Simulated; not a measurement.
The cost of calculations on Ga2N6H12

Ga2N6H12 has 20 atoms, and is taken here as neutral and with spin multiplicity 1. A run at the CCSD(T)/def2-TZVPP level took 31 s, on one NVIDIA H100 GPU and 4 threads of an AMD EPYC 7R13 (Zen 3). Every run below took under a minute.

Neighbour distances: Ga–Ga 2.91 Å, Ga–N 1.85 to 2.01 Å, N–H 1.02 Å. Single points, computed with an electronic-structure code. Settings: def2-TZVPP. Hardware for each run: one NVIDIA H100 GPU and 4 threads of an AMD EPYC 7R13 (Zen 3).

Method     Energy (hartree)  Wall time  Notes
LDA        −4177.00118       6.4 s      also forces
PBE-D4     −4184.81077       3.3 s      also forces
B97M-V     −4184.98472       7.6 s      also forces
r²SCAN-D4  −4185.59202       4.3 s      also forces
B3LYP-D4   −4185.92272       6.8 s      also forces
PBE0-D4    −4184.91201       3.6 s      also forces
ωB97M-V    −4185.44788       7.0 s      also forces
B2PLYP     −4184.80081       3.8 s
MP2        −4182.29909       4.4 s
CCSD(T)    −4182.39938       31 s

No ratio to PBE-D4 is drawn for the higher levels, because of different settings or a GPU on a shared host.

Each time is the wall time of a single run on a shared host, where other jobs can slow it. Other jobs may have used the GPU too. The times of the program are those of a development build of December 2026. Unless noted, its times include a search for a lower state from other starts. Results belong to these settings; their convergence is not shown here.
